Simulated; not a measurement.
SnHF3 at 3 levels of theory: results, times and hardware

SnHF3 has 5 atoms, and is taken here as neutral and with spin multiplicity 3, which need not be its ground state. A run at the PBE0-D4/def2-TZVP level (149 basis functions) took 3.0 s, on 4 threads of an Arm Neoverse V1. Every run below took under ten seconds.

Neighbour distances: Sn–F 1.89 Å, Sn–H 1.68 Å. Single points, computed with an electronic-structure code. Settings: def2-TZVP (149 functions); unrestricted; no search from other starts; core potential. Each run used 4 threads of an Arm Neoverse V1.

Method     Energy (hartree)  Wall time  Notes
PBE-D4     −514.16326        1.9 s      started from an earlier run
r²SCAN-D4  −514.39528        4.6 s      started from an earlier run
PBE0-D4    −514.14084        3.0 s

No ratio to PBE-D4 is drawn for r²SCAN-D4 or PBE0-D4, because of different settings or a start from an earlier run.

The PBE0-D4 run was launched with:
    dft run in.yaml --threads 4 --pin off --events-out ev --progress --plain --max-ram 3916MiB

Times are wall-clock times, each measured once on a host shared with other jobs, which makes it rough. The times of the program are those of a development build of December 2026. Results belong to these settings; their convergence is not shown here.
